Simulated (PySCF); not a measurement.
# Timings for AlHSBrCl: RPA@PBE and G₀W₀@PBE0

The system is AlHSBrCl in a periodic box. A run at the G₀W₀@PBE0 level (5 atoms, 1×1×1 k mesh) took 49 s in PySCF, on 2 threads of an Intel Xeon at 2.7 GHz, building on an earlier run. Every run below took under five minutes.

Cell: 5 atoms, edges of 12.000, 13.000 and 12.000 Å, angles of 90°. Single points, run with PySCF 2.14.0. Settings: Gaussian basis 6-31g* (all-electron); a 1×1×1 k mesh; no spin polarisation; integrals read from an earlier run. Each one ran with 2 threads of an Intel Xeon at 2.7 GHz.

| Method | Gap (eV) | Correlation energy (eV/atom) | Wall time | Notes |
| --- | --- | --- | --- | --- |
| RPA@PBE | – | −4.520 | 60 s | 24 frozen bands; time includes a second solve with a finite-size correction |
| G₀W₀@PBE0 | 10.49 | – | 49 s | 24 frozen bands |

No cost ratio is given, because of a start from an earlier run. The 10.49 eV of G₀W₀@PBE0 is a quasiparticle gap; its starting point has 7.01 eV.

The G₀W₀@PBE0 run was launched with `OMP_NUM_THREADS=2 python -u run.py > log`.

Times are wall-clock times, each measured once on a host shared with other jobs, which makes it rough. Gaps lie between the cell's highest filled and lowest empty level on the k mesh. The results hold for the settings shown, and need not be converged.
